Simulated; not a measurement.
# CH6FGaOSi at 11 levels of theory: results, times and hardware

CH6FGaOSi (SMILES O[SiH]([GaH2])CF) has 11 atoms, and is taken here as neutral and with spin multiplicity 1. A run at the CCSD(T)/def2-TZVPP level (267 basis functions) finished in 5.5 min, on 4 threads of an Arm Neoverse V2. Every run below took under ten minutes.

Neighbour distances include: Ga–Si 2.41 Å, Si–O 1.66 Å, Si–C 1.91 Å, C–F 1.43 Å. Single points, run with an electronic-structure code. Each run used 4 threads of an Arm Neoverse V2.

| Method | Basis | Energy (hartree) | Correlation energy (hartree) | HOMO–LUMO gap (eV) | Dipole (D) | Wall time | Notes |
| --- | --- | --- | --- | --- | --- | --- | --- |
| LDA | def2-TZVPP (267 functions) | −2425.49706 | – | 3.67 | – | 1.5 s |  |
| revPBE-D4 | def2-TZVPP (267 functions) | −2431.00156 | – | 3.92 | – | 2.6 s |  |
| B97M-V | def2-TZVPP (267 functions) | −2430.75425 | – | 4.24 | – | 14 s |  |
| r²SCAN-D4 | def2-TZVPP (267 functions) | −2431.11514 | – | 4.36 | 3.04 | 6.0 s | also forces |
| CAM-B3LYP-D4 | def2-TZVPP (267 functions) | −2431.31792 | – | 8.01 | – | 5.0 s |  |
| HSE06-D4 | def2-TZVPP (267 functions) | −2430.64037 | – | 5.02 | – | 4.7 s |  |
| PBE0-D4 | def2-TZVPP (267 functions) | −2430.65812 | – | 5.78 | – | 4.3 s |  |
| PBE-QIDH | def2-TZVPP (267 functions) | −2430.20084 | – | – | – | 8.0 s | 17 frozen orbitals |
| MP2 | def2-QZVPP (510 functions) | −2429.35416 | −1.32610 | – | – | 30 s | 17 frozen orbitals |
| RPA@PBE | def2-TZVPP (267 functions) | −2429.51307 | −1.62881 | – | – | 6.5 s | 17 frozen orbitals |
| CCSD(T) | def2-TZVPP (267 functions) | −2429.05272 | −1.08409 | – | – | 5.5 min | 17 frozen orbitals |

At the same numerical settings on the same kind of machine, PBE-QIDH/def2-TZVPP took about 5.3 times as long as LDA/def2-TZVPP, RPA@PBE/def2-TZVPP about 4.3 times and CCSD(T)/def2-TZVPP about 220 times. No ratio to LDA/def2-TZVPP is drawn for r²SCAN-D4/def2-TZVPP or MP2/def2-QZVPP, since the runs differ in settings.

The CCSD(T)/def2-TZVPP run was launched with `dft run in.yaml --threads 4 --pin off --events-out ev --progress --plain --max-ram 10444MiB`.

Times are wall-clock times, each measured once on a shared host, where other jobs can slow it. The program was a development build of December 2026, and later builds may differ in speed. Unless noted, its times include a search for a lower state from other starts. The results hold for the settings shown, and need not be converged.
